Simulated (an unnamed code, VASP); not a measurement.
# The cost of calculations on Sr2SnSe3

The system is a crystal of composition Sr2SnSe3. A relaxation of cell and atoms at the r²SCAN+rVV10 level (6 atoms, 6×6×4 k mesh) finished in 79 min in VASP, with 1 MPI rank on an Intel Xeon.

Starting cell: 6 atoms, space group P-6m2, edges of 4.849, 4.849 and 8.296 Å, angles of 90°, 90° and 120°, 28.16 Å³ per atom. Relaxation of cell and atoms, computed with VASP 6.6.1. Settings: plane waves to 550 eV with PAW (Se, Sn_d, Sr_sv); a 6×6×4 k mesh; no spin polarisation. r²SCAN+rVV10 took 79 min with 1 MPI rank on an Intel Xeon. Result: relaxed volume 29.20 Å³/atom, no gap.

The time of r²SCAN+rVV10 includes a first relaxation with PBE, which took 13 min.

Starting cell: 6 atoms, space group P-6m2, edges of 5.020, 5.020 and 9.382 Å, angles of 90°, 90° and 120°, 34.12 Å³ per atom. Relaxation of cell and atoms, computed with the unnamed code. Settings: plane waves to 420 eV with PAW; a 6×6×2 k mesh; no spin polarisation; PBEsol. Result: relaxed volume 28.16 Å³/atom, no gap.

Each step of the r²SCAN+rVV10 run was launched with `mpirun -np 1 vasp_std > vasp.out`.

Each time is the wall time of a single run on a shared host, where other jobs can slow it. Results belong to these settings; their convergence is not shown here.
